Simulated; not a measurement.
Rb2In: results and run times by method

The system is a crystal of composition Rb2In. A run at the r²SCAN level (6 atoms, 4×4×4 k mesh) needed 23 s, on 1 thread of an Arm Neoverse V2. Every run below took under five minutes.

Starting cell: 6 atoms, space group Cmcm, edges of 10.718, 10.718 and 4.991 Å, angles of 90°, 90° and 144.3°, 55.72 Å³ per atom. Relaxation of cell and atoms, computed with an electronic-structure code. Settings: plane waves to 420 eV with PAW; a 6×6×8 k mesh; no spin polarisation. PBEsol took 3.9 min on 1 thread of an Arm Neoverse V1. Result: relaxed volume 55.55 Å³/atom, no gap.

Another cell: 6 atoms, space group Cmcm, edges of 7.035, 7.035 and 5.808 Å, angles of 90°, 90° and 129°, 37.24 Å³ per atom. Single point with forces and stress, computed with an electronic-structure code. Settings: plane waves to 500 eV with PAW; a 4×4×4 k mesh; no spin polarisation. r²SCAN took 23 s on 1 thread of an Arm Neoverse V2. Result: no gap, pressure 2.6 GPa, largest force 0.477 eV/Å.

The r²SCAN run was launched with:
    dft run input.yaml --threads 1 --pin off --max-ram 2560MiB --backend cpu --events-out ev --progress --plain --runs-dir out

Times are wall-clock times, each measured once on a host shared with other jobs, which makes it rough. The program was a development build of December 2026, and later builds may differ in speed. Results belong to these settings; their convergence is not shown here.
